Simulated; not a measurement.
# BGePH at 13 levels of theory: results, times and hardware

BGePH has 4 atoms, and is taken here as neutral and with spin multiplicity 4, which need not be its ground state. A run at the CCSDT(Q)/cc-pVDZ level (64 basis functions) took 2.2 min, on 1 thread of an Arm Neoverse V2. Every run below took under five minutes.

Neighbour distances: B–Ge 1.96 Å, B–P 1.91 Å, P–H 1.43 Å. Single points, run with an electronic-structure code. Settings: cc-pVDZ (64 functions); unrestricted. Each run used 1 thread of an Arm Neoverse V2.

| Method | Energy (hartree) | Correlation energy (hartree) | Wall time | Notes |
| --- | --- | --- | --- | --- |
| PBE | −2443.13235 | – | 4.3 s |  |
| revPBE | −2443.42164 | – | 3.5 s |  |
| r²SCAN | −2443.59240 | – | 9.5 s |  |
| HF | −2441.24768 | – | 6.0 s |  |
| B3LYP | −2443.71092 | – | 5.0 s |  |
| PBE0 | −2443.21952 | – | 4.0 s |  |
| ωB97M-V | −2443.49415 | – | 32 s |  |
| B2PLYP | −2443.06212 | – | 4.1 s | 20 frozen orbitals |
| RPA@PBE | −2441.64339 | −0.42919 | 4.5 s | 20 frozen orbitals |
| CCSD | −2441.50759 | −0.25991 | 21 s | 20 frozen orbitals |
| CCSD(T) | −2441.51796 | −0.27028 | 21 s | 20 frozen orbitals |
| CCSDT(Q) | −2441.52064 | −0.27295 | 2.2 min | 20 frozen orbitals |

No ratio to PBE is drawn for the higher levels, because of searches for a lower state. CCSDT(Q) lies 2.68 millihartree below CCSD(T).

Another geometry was used too. Neighbour distances: B–Ge 1.95 Å, B–P 1.92 Å, P–H 1.37 Å. The geometry need not be a minimum. Single points, computed with an electronic-structure code. Each run used 1 thread of an Arm Neoverse V2.

| Method | Basis | Energy (hartree) | Correlation energy (hartree) | Wall time | Notes |
| --- | --- | --- | --- | --- | --- |
| PBE | cc-pVDZ (64 functions) | −2443.12966 | – | 3.5 s | unrestricted |
| MP2 | STO-3G (33 functions) | −2413.53192 | −0.08376 | 1.3 s | 20 frozen orbitals; restricted open-shell |

No cost ratio is given, since the runs differ in settings.

The CCSDT(Q)/cc-pVDZ run was launched with `dft run in.yaml --threads 1 --pin off --events-out ev --progress --plain --max-ram 2393MiB`.

Times are wall-clock times, each measured once on a shared host, where other jobs can slow it. The program was a development build of December 2026, and later builds may differ in speed. Unless noted, its times include a search for a lower state from other starts. Results belong to these settings; their convergence is not shown here.
